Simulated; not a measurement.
# Timings for C39H42: PBE, PBE0 and more

C39H42 has 81 atoms, and is taken here as neutral and with spin multiplicity 1. A run at the PBE0-D4/def2-SVP level (756 basis functions) needed 19 s, on one NVIDIA H100 GPU and 5 threads of an AMD EPYC 7R13 (Zen 3), building on an earlier run. Every run below took under a minute.

Neighbour distances: C–C 1.53 to 1.59 Å, C–H 1.11 Å. Single points, run with an electronic-structure code. Settings: def2-SVP (756 functions); no search from other starts; density fitting; started from an earlier run. Each run used one NVIDIA H100 GPU and 5 threads of an AMD EPYC 7R13 (Zen 3).

| Method | Energy (hartree) | HOMO–LUMO gap (eV) | Dipole (D) | Wall time | Notes |
| --- | --- | --- | --- | --- | --- |
| PBE-D4 | −1508.68226 | 5.40 | 0.10 | 17 s | also forces |
| r²SCAN-D4 | −1509.69053 | 6.01 | – | 16 s |  |
| PBE0-D4 | −1508.93808 | 7.42 | 0.09 | 19 s | also forces |

No ratio to PBE-D4 is drawn for r²SCAN-D4 or PBE0-D4, because of different settings or a start from an earlier run.

The PBE0-D4 run was launched with `dft run in.yaml --threads 5 --pin off --events-out ev --progress --plain --max-ram 66560MiB --backend cuda --devices 0, --max-vram 37GiB`.

Times are wall-clock times, each measured once on a shared host, where other jobs can slow it. Other jobs may have used the GPU too. The times of the program are those of a development build of December 2026. The results hold for the settings shown, and need not be converged.
